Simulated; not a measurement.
# What HF and r²SCAN cost for InGeOF3

InGeOF3 (SMILES [F][Ge]([F])([F])[O][In]) has 6 atoms, and is taken here as neutral and with spin multiplicity 1. A run at the r²SCAN-D4/def2-SVP level (114 basis functions) took 5.4 s, on 2 threads of an Intel Xeon Platinum 8375C (Ice Lake).

Neighbour distances: In–O 2.07 Å, Ge–F 1.70 Å, Ge–O 1.64 Å. Single points, run with an electronic-structure code. Each run used 2 threads of an Intel Xeon Platinum 8375C (Ice Lake).

| Method | Basis | Energy (hartree) | HOMO–LUMO gap (eV) | Wall time | Notes |
| --- | --- | --- | --- | --- | --- |
| r²SCAN-D4 | def2-SVP (114 functions) | −2641.42914 | 5.14 | 5.4 s | no search from other starts; core potential |
| HF | STO-3G (65 functions) | −8102.64953 | – | 0.91 s |  |

No ratio is drawn from the two times, since the runs differ in settings. A busy host probably lengthened the run of r²SCAN-D4/def2-SVP.

The r²SCAN-D4/def2-SVP run was launched with `dft run input.yaml --threads 2 --pin off --max-ram 4350MiB --events-out events.jsonl --progress --plain --runs-dir runs`.

Times are wall-clock times, each measured once on a shared host, where other jobs can slow it. The program was a development build of December 2026, and later builds may differ in speed. Unless noted, its times include a search for a lower state from other starts. Results belong to these settings; their convergence is not shown here.
